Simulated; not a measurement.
# Si3H7OF at 2 levels of theory: results, times and hardware

Si3H7OF has 12 atoms, and is taken here as neutral and with spin multiplicity 1. A run at the r²SCAN-D4/def2-SVP level (117 basis functions) took 1.3 s, on 2 threads of an Intel Xeon 6975P-C (Granite Rapids). Every run below took under ten seconds.

Neighbour distances: Si–Si 2.55 Å, Si–F 1.63 Å, Si–O 1.63 to 2.07 Å, Si–H 1.45 to 1.49 Å. Single points, run with an electronic-structure code. Hardware for each run: 2 threads of an Intel Xeon 6975P-C (Granite Rapids).

| Method | Basis | Energy (hartree) | HOMO–LUMO gap (eV) | Wall time | Notes |
| --- | --- | --- | --- | --- | --- |
| r²SCAN-D4 | def2-SVP (117 functions) | −1047.22014 | 3.58 | 1.3 s | no search from other starts |
| HF | STO-3G (44 functions) | −1032.75758 | – | 0.24 s |  |

No cost ratio is given, since the runs differ in settings.

The r²SCAN-D4/def2-SVP run was launched with `dft run input.yaml --threads 2 --pin off --max-ram 4350MiB --events-out events.jsonl --progress --plain --runs-dir runs`.

Each time is the wall time of a single run on a shared host, where other jobs can slow it. The program was a development build of December 2026, and later builds may differ in speed. Unless noted, its times include a search for a lower state from other starts. Results belong to these settings; their convergence is not shown here.
